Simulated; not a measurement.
# C5H5B at 3 levels of theory: results, times and hardware

C5H5B (SMILES C#CB(C)C#C) has 11 atoms, and is taken here as neutral and with spin multiplicity 1. A run at the CCSD(T)/def2-SVP level (109 basis functions) took 9.6 s, on 2 threads of an Intel Xeon at 2.7 GHz. Every run below took under ten seconds.

Neighbour distances: C–C 1.22 Å, B–C 1.53 to 1.57 Å, C–H 1.08 to 1.11 Å. Single points, computed with an electronic-structure code. Hardware for each run: 2 threads of an Intel Xeon at 2.7 GHz.

| Method | Basis | Energy (hartree) | Correlation energy (hartree) | Wall time | Notes |
| --- | --- | --- | --- | --- | --- |
| MP2 | def2-TZVPP (256 functions) | −217.78000 | −0.86391 | 7.2 s | 6 frozen orbitals |
| CCSD(T) | def2-SVP (109 functions) | −217.46548 | −0.79130 | 9.6 s | 6 frozen orbitals |

No cost ratio is given, since the runs differ in settings.

Another geometry was used too. Neighbour distances: C–C 1.21 Å, B–C 1.51 to 1.58 Å, C–H 1.05 to 1.09 Å. Single point, run with an electronic-structure code. Settings: def2-SVP (109 functions); no search from other starts. r²SCAN-D4 took 1.4 s on 2 threads of an Intel Xeon at 2.7 GHz. Result: energy −217.96975 hartree.

The CCSD(T)/def2-SVP run was launched with `dft run input.yaml --threads 2 --pin off --max-ram 4350MiB --events-out events.jsonl --progress --plain --runs-dir runs`.

Times are wall-clock times, each measured once on a shared host, where other jobs can slow it. The times of the program are those of a development build of December 2026. Unless noted, its times include a search for a lower state from other starts. Results belong to these settings; their convergence is not shown here.
